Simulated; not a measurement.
# CH4AlClSi at 2 levels of theory: results, times and hardware

CH4AlClSi has 8 atoms, and is taken here with a charge of +1 and with spin multiplicity 2. A run at the r²SCAN-D4/def2-SVP level (88 basis functions) needed 4.2 s, on 2 threads of an Arm Neoverse V2. Every run below took under ten seconds.

Neighbour distances include: Al–Cl 2.00 Å, Al–Si 2.49 Å, Si–C 1.90 Å, Al–H 1.53 Å. Single points, computed with an electronic-structure code. Settings: unrestricted. Each one ran with 2 threads of an Arm Neoverse V2.

| Method | Basis | Energy (hartree) | Wall time | Notes |
| --- | --- | --- | --- | --- |
| r²SCAN-D4 | def2-SVP (88 functions) | −1031.89192 | 4.2 s | no search from other starts |
| HF | STO-3G (36 functions) | −1018.79348 | 0.36 s |  |

No ratio is drawn from the two times, since the runs differ in settings.

The r²SCAN-D4/def2-SVP run was launched with `dft run input.yaml --threads 2 --pin off --max-ram 4350MiB --events-out events.jsonl --progress --plain --runs-dir runs`.

Each time is the wall time of a single run on a host shared with other jobs, which makes it rough. The program was a development build of December 2026, and later builds may differ in speed. Unless noted, its times include a search for a lower state from other starts. The results hold for the settings shown, and need not be converged.
